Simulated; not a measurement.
# The cost of calculations on C4H4N

C4H4N (SMILES C1=C[N]C=C1) has 9 atoms, and is taken here as neutral and with spin multiplicity 2. A run at the MP2/def2-QZVPP level (400 basis functions) took 49 s, on 4 threads of an Arm Neoverse N1.

Neighbour distances: C–N 1.34 Å, C–C 1.35 to 1.45 Å, C–H 1.08 Å. Single points, computed with an electronic-structure code. Settings: unrestricted. Each one ran with 4 threads of an Arm Neoverse N1.

| Method | Basis | Energy (hartree) | Correlation energy (hartree) | Wall time | Notes |
| --- | --- | --- | --- | --- | --- |
| LDA | def2-TZVPP | −207.71315 | – | 3.1 s |  |
| PBE-D4 | def2-TZVPP | −209.33102 | – | 5.9 s |  |
| r²SCAN-D4 | def2-TZVPP | −209.47127 | – | 10 s |  |
| B3LYP-D4 | def2-TZVPP | −209.60374 | – | 6.6 s |  |
| PBE0-D4 | def2-SVP (90 functions) | −209.11750 | – | 2.3 s |  |
| ωB97M-V | def2-TZVPP | −209.50781 | – | 19 s |  |
| B2PLYP | def2-TZVPP | −209.40788 | – | 11 s | 5 frozen orbitals |
| MP2 | def2-QZVPP (400 functions) | −209.12505 | −0.84124 | 49 s | 5 frozen orbitals |
| CCSD(T) | def2-TZVPP | −209.13623 | −0.86138 | 6.5 min | 5 frozen orbitals |

No ratio to PBE-D4/def2-TZVPP is drawn for the higher levels, because of different settings or searches for a lower state.

The MP2/def2-QZVPP run was launched with `dft run input.yaml --threads 4 --pin off --max-ram 10240MiB --backend cpu --events-out ev --progress --plain --runs-dir out`.

Each time is the wall time of a single run on a host shared with other jobs, which makes it rough. The times of the program are those of a development build of December 2026. Unless noted, its times include a search for a lower state from other starts. Results belong to these settings; their convergence is not shown here.
